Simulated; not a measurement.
# The cost of calculations on C3H6GaNO

C3H6GaNO (SMILES [CH3][Ga]([C]#N)[CH2]O) has 12 atoms, and is taken here as neutral and with spin multiplicity 1. A run at the CCSD(T)/def2-SVP level (132 basis functions) finished in 23 s, on 2 threads of an Intel Xeon Platinum 8375C (Ice Lake). Every run below took under a minute.

Neighbour distances include: Ga–C 1.97 to 1.99 Å, C–O 1.43 Å, C–N 1.16 Å, O–H 0.97 Å. Single points, computed with an electronic-structure code. Each run used 2 threads of an Intel Xeon Platinum 8375C (Ice Lake).
- MP2 (def2-TZVPP, 287 functions; 14 frozen orbitals): 8.7 s; energy −2170.89684 hartree, correlation energy −1.15040 hartree
- CCSD(T) (def2-SVP, 132 functions; 14 frozen orbitals): 23 s; energy −2170.22730 hartree, correlation energy −1.02094 hartree

No cost ratio is given, since the runs differ in settings.

The CCSD(T)/def2-SVP run was launched with `dft run input.yaml --threads 2 --pin off --max-ram 5220MiB --events-out events.jsonl --progress --plain --runs-dir runs`.

Times are wall-clock times, each measured once on a host shared with other jobs, which makes it rough. The program was a development build of December 2026, and later builds may differ in speed. Unless noted, its times include a search for a lower state from other starts. The results hold for the settings shown, and need not be converged.
